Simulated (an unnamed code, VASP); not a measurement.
# YPO4 at 2 levels of theory: results, times and hardware

The system is a periodic cell of composition YPO4. A relaxation of cell and atoms at the r²SCAN+rVV10 level (6 atoms, 6×6×6 k mesh) needed 84 min in VASP, with 1 MPI rank on an AMD EPYC (Zen 5).

Starting cell: 6 atoms, edges of 5.947 Å, angles of 120.1°, 120.1° and 89.8°, 24.75 Å³ per atom. Relaxation of cell and atoms, computed with VASP 6.6.1. Settings: plane waves to 660 eV with PAW (O, P, Y_sv); a 6×6×6 k mesh; no spin polarisation. r²SCAN+rVV10 took 84 min with 1 MPI rank on an AMD EPYC (Zen 5). Result: relaxed volume 24.65 Å³/atom, gap 5.10 eV.

The time of r²SCAN+rVV10 includes a first relaxation with PBE, which took 8.9 min.

Starting cell: 6 atoms, space group I-4, edges of 4.706 Å, angles of 121.9°, 121.9° and 86.8°, 11.91 Å³ per atom. Relaxation of cell and atoms, computed with the unnamed code. Further output: fields on a grid. Settings: plane waves to 420 eV with PAW; a 6×6×6 k mesh; no spin polarisation; PBEsol on 2 threads of an Arm Neoverse V2. Result: relaxed volume 24.75 Å³/atom, gap 4.87 eV.

Each step of the r²SCAN+rVV10 run was launched with `mpirun -np 1 vasp_std > vasp.out`.

Times are wall-clock times, each measured once on a shared host, where other jobs can slow it. Gaps are read on the k mesh, which can miss the band edges. Results belong to these settings; their convergence is not shown here.
